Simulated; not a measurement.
# Timings for C28H24S6Si2: PBE, PBE0 and more

C28H24S6Si2 has 60 atoms, and is taken here with a charge of +1 and with spin multiplicity 2. A run at the PBE0-D4/def2-SVP level (656 basis functions) took 20 s, on one NVIDIA H100 GPU and 2 threads of an AMD EPYC 7R13 (Zen 3).

Neighbour distances: C–S 1.74 to 1.78 Å, Si–C 1.85 to 1.89 Å, C–C 1.24 to 1.44 Å, C–H 1.10 to 1.11 Å. Single points, computed with an electronic-structure code. Settings: unrestricted; no search from other starts; density fitting. Each run used one NVIDIA H100 GPU and 2 threads of an AMD EPYC 7R13 (Zen 3).

| Method | Basis | Energy (hartree) | Wall time | Notes |
| --- | --- | --- | --- | --- |
| LDA | cc-pVDZ (656 functions) | −4028.91137 | 14 s |  |
| PBE-D4 | def2-SVP (656 functions) | −4045.03900 | 11 s | started from an earlier run |
| PBE0-D4 | def2-SVP (656 functions) | −4045.35256 | 20 s |  |

No ratio to PBE-D4/def2-SVP is drawn for PBE0-D4/def2-SVP, since the runs differ in settings.

The PBE0-D4/def2-SVP run was launched with `dft run in.yaml --threads 2 --pin off --events-out ev --progress --plain --max-ram 32768MiB --backend cuda --devices 0, --max-vram 18GiB`.

Each time is the wall time of a single run on a host shared with other jobs, which makes it rough. Other jobs may have used the GPU too. The program was a development build of December 2026, and later builds may differ in speed. Results belong to these settings; their convergence is not shown here.
